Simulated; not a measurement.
# How long does r²SCAN take for La2S3?

The system is a crystal of composition La2S3. A run at the r²SCAN level (5 atoms, 8×8×4 k mesh) needed 21 s, on 1 thread of an Intel Xeon 6975P-C (Granite Rapids). Every run below took under a minute.

Cell: 5 atoms, space group P-4m2, edges of 4.068, 4.068 and 7.944 Å, angles of 90°, 26.29 Å³ per atom. Single points with forces and stress, computed with an electronic-structure code. Settings: an 8×8×4 k mesh; no spin polarisation. Each one ran with 1 thread of an Intel Xeon 6975P-C (Granite Rapids).

| Method | Basis | Gap (eV) | Pressure (GPa) | Largest force (eV/Å) | Wall time | Notes |
| --- | --- | --- | --- | --- | --- | --- |
| PBE | PAW, 420 eV | 0.71 | 0.0 | 0.005 | 55 s | also bands on a path, DOS, Bader charges and populations |
| r²SCAN | PAW, 500 eV | 0.98 | 0.1 | 0.019 | 21 s |  |

No cost ratio is given, since the runs differ in settings.

The r²SCAN run was launched with `dft run input.yaml --threads 1 --pin off --max-ram 2560MiB --backend cpu --events-out ev --progress --plain --runs-dir out`.

Times are wall-clock times, each measured once on a shared host, where other jobs can slow it. The program was a development build of December 2026, and later builds may differ in speed. Gaps are read on the k mesh, which can miss the band edges. The results hold for the settings shown, and need not be converged.
